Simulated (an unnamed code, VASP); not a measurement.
# Timings for Mg5Se2: r²SCAN

The system is a periodic cell of composition Mg5Se2. A run at the r²SCAN level (14 atoms, 6×6×6 k mesh) needed 1.9 min in the unnamed code, on 1 thread of an Intel Xeon 6975P-C (Granite Rapids).

Starting cell: 14 atoms, space group P1, edges of 6.023, 6.641 and 7.907 Å, angles of 114.7°, 92.3° and 88.7°, 20.50 Å³ per atom. Relaxation of cell and atoms, run with VASP 6.6.1. Settings: plane waves to 600 eV with PAW (Mg, Se); a 4×4×4 k mesh; no spin polarisation; PBE. Result: relaxed volume 22.25 Å³/atom, no gap.

Another cell: 14 atoms, space group C2/c, edges of 8.253, 8.253 and 6.180 Å, angles of 91°, 91° and 48°, 22.33 Å³ per atom. Single point with forces and stress, run with the unnamed code. Settings: plane waves to 500 eV with PAW; a 6×6×6 k mesh; no spin polarisation. r²SCAN took 1.9 min on 1 thread of an Intel Xeon 6975P-C (Granite Rapids). Result: no gap, pressure −1.0 GPa, largest force 0.067 eV/Å.

The r²SCAN run was launched with `dft run input.yaml --threads 1 --pin off --max-ram 2560MiB --backend cpu --events-out ev --progress --plain --runs-dir out`.

Times are wall-clock times, each measured once on a host shared with other jobs, which makes it rough. The times of the unnamed code are those of a development build of December 2026. Results belong to these settings; their convergence is not shown here.
